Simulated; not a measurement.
# Timings for TiBrF3: PBE and r²SCAN

The system is a crystal of composition TiBrF3. A run at the r²SCAN level (5 atoms, 6×6×6 k mesh) took 21 s, on 1 thread of an Arm Neoverse V2. Every run below took under five minutes.

Cell: 5 atoms, space group R3m, edges of 5.603 Å, angles of 106.2°, 29.93 Å³ per atom. Single points with forces and stress, computed with an electronic-structure code. Settings: a 6×6×6 k mesh; no spin polarisation. Hardware for each run: 1 thread of an Arm Neoverse V2.

| Method | Basis | Gap (eV) | Pressure (GPa) | Largest force (eV/Å) | Wall time | Notes |
| --- | --- | --- | --- | --- | --- | --- |
| PBE | PAW, 420 eV | 3.58 | 0.0 | 0.003 | 92 s | also bands on a path, DOS, Bader charges, populations and fields on a grid |
| r²SCAN | PAW, 500 eV | 3.93 | −1.1 | 0.356 | 21 s |  |

No ratio is drawn from the two times, since the runs differ in settings.

The r²SCAN run was launched with `dft run input.yaml --threads 1 --pin off --max-ram 2560MiB --backend cpu --events-out ev --progress --plain --runs-dir out`.

Each time is the wall time of a single run on a host shared with other jobs, which makes it rough. The times of the program are those of a development build of December 2026. Gaps are read on the k mesh, which can miss the band edges. Results belong to these settings; their convergence is not shown here.
